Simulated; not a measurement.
# Timings for NpF2: PBE and HSE06

The system is a crystal of composition NpF2. A run at the HSE06 level (3 atoms, 6×6×6 k mesh) finished in 65 s, on 2 threads of an Intel Xeon 6975P-C (Granite Rapids), building on an earlier run.

Cell: 3 atoms, space group Fm-3m, edges of 4.185 Å, angles of 60°, 17.28 Å³ per atom. Single points with forces, stress and populations, computed with an electronic-structure code. Settings: plane waves to 420 eV with PAW. Each run used 2 threads of an Intel Xeon 6975P-C (Granite Rapids).
- PBE+U (8×8×8 mesh; U = 4 eV on Np; no spin polarisation): 2.2 s; no gap, pressure 3.1 GPa, largest force 0.000 eV/Å
- HSE06 (6×6×6 mesh; spin-polarised; started from an earlier run; also fields on a grid): 65 s; no gap, pressure −3.5 GPa, largest force 0.319 eV/Å, net moment 4.92 μB

No cost ratio is given, since the runs differ in settings.

The HSE06 run was launched with `dft run input.yaml --threads 2 --pin off --max-ram 3072MiB --backend cpu --events-out ev --progress --plain --runs-dir out`.

Each time is the wall time of a single run on a shared host, where other jobs can slow it. The times of the program are those of a development build of December 2026. With spin, its times can include a search for a lower state. Some runs may not have reached the lowest state. Results belong to these settings; their convergence is not shown here.
